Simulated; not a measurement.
# CoZn at 3 levels of theory: results, times and hardware

The system is a crystal of composition CoZn. A run at the HSE06 level (2 atoms, 6×6×6 k mesh) took 76 s, on 1 thread of an Intel Xeon Platinum 8581C (Emerald Rapids). Every run below took under five minutes.

Cell: 2 atoms, space group Pm-3m, edges of 2.879 Å, angles of 90°, 11.93 Å³ per atom. Single points with forces and stress, run with an electronic-structure code. Hardware for each run: 1 thread of an Intel Xeon Platinum 8581C (Emerald Rapids).

| Method | Basis | k mesh | Gap (eV) | Pressure (GPa) | Net moment (μB) | Wall time | Notes |
| --- | --- | --- | --- | --- | --- | --- | --- |
| PBE | PAW, 420 eV | 14×14×14 | none | −0.9 | – | 2.1 s | no spin polarisation; also fields on a grid |
| r²SCAN | PAW, 500 eV | 14×14×14 | none | −7.8 | – | 4.5 s | no spin polarisation |
| HSE06 | PAW, 420 eV | 6×6×6 | none | 18.5 | 1.55 | 76 s | spin-polarised; also populations |

No ratio to PBE is drawn for r²SCAN or HSE06, since the runs differ in settings.

Starting cell: 2 atoms, space group Pm-3m, edges of 2.865 Å, angles of 90°, 11.76 Å³ per atom. Relaxation of cell and atoms, computed with an electronic-structure code. Further output: populations. Settings: plane waves to 500 eV with PAW; a 14×14×14 k mesh; spin-polarised. r²SCAN took 45 s on 1 thread of an Intel Xeon 6975P-C (Granite Rapids). Result: relaxed volume 11.71 Å³/atom, no gap, net moment 1.21 μB.

The HSE06 run was launched with `dft run input.yaml --threads 1 --pin off --max-ram 2560MiB --backend cpu --events-out ev --progress --plain --runs-dir out`.

Each time is the wall time of a single run on a host shared with other jobs, which makes it rough. The program was a development build of December 2026, and later builds may differ in speed. With spin, its times can include a search for a lower state. Some runs may not have reached the lowest state. Results belong to these settings; their convergence is not shown here.
